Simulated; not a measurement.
# PtPb2: results and run times by method

The system is a crystal of composition PtPb2. A relaxation of cell and atoms at the r²SCAN level (6 atoms, 8×8×8 k mesh) needed 5.2 min, on 1 thread of an Intel Xeon Platinum 8259CL (Cascade Lake).

Starting cell: 6 atoms, space group I4/mcm, edges of 5.753 Å, angles of 104.8°, 104.8° and 119.3°, 23.88 Å³ per atom. Relaxations of cell and atoms, run with an electronic-structure code. Settings: an 8×8×8 k mesh; no spin polarisation.
- PBE (plane waves to 420 eV with PAW): 71 s on 1 thread of an AMD EPYC 9R45 (Zen 5); relaxed volume 24.54 Å³/atom, no gap
- r²SCAN (plane waves to 500 eV with PAW; also fields on a grid): 5.2 min on 1 thread of an Intel Xeon Platinum 8259CL (Cascade Lake); relaxed volume 23.82 Å³/atom, no gap

No ratio is drawn from the two times, since the runs differ in hardware and settings.

The r²SCAN run was launched with `dft run input.yaml --threads 1 --pin off --max-ram 2560MiB --backend cpu --events-out ev --progress --plain --runs-dir out`.

Each time is the wall time of a single run on a shared host, where other jobs can slow it. The times of the program are those of a development build of December 2026. Results belong to these settings; their convergence is not shown here.
